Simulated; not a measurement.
# How long does PBE0 take for C2H9NOSi2?

C2H9NOSi2 (SMILES C[SiH2]N([SiH3])C=O) has 15 atoms, and is taken here as neutral and with spin multiplicity 3, which need not be its ground state. A run at the PBE0/def2-SVPD level (203 basis functions) took 20 s, on 2 threads of an Intel Xeon 6975P-C (Granite Rapids). Every run below took under a minute.

Neighbour distances include: Si–N 1.78 to 1.81 Å, Si–C 1.87 Å, C–O 1.21 Å, C–N 1.38 Å. Single point, computed with an electronic-structure code. Settings: def2-SVPD (203 functions); unrestricted. PBE0 took 20 s on 2 threads of an Intel Xeon 6975P-C (Granite Rapids). Result: energy −789.65549 hartree.

Another geometry was used too. Neighbour distances include: Si–N 1.74 to 1.79 Å, Si–C 1.89 Å, C–O 1.21 Å, C–N 1.33 Å. Single point, run with an electronic-structure code. Settings: def2-SVP (137 functions); unrestricted; no search from other starts. r²SCAN-D4 took 5.1 s on 2 threads of an Intel Xeon 6975P-C (Granite Rapids). Result: energy −789.94308 hartree.

The PBE0/def2-SVPD run was launched with `dft run input.yaml --threads 2 --pin off --max-ram 5220MiB --events-out events.jsonl --progress --plain --runs-dir runs`.

Times are wall-clock times, each measured once on a host shared with other jobs, which makes it rough. The program was a development build of December 2026, and later builds may differ in speed. Unless noted, its times include a search for a lower state from other starts. Results belong to these settings; their convergence is not shown here.
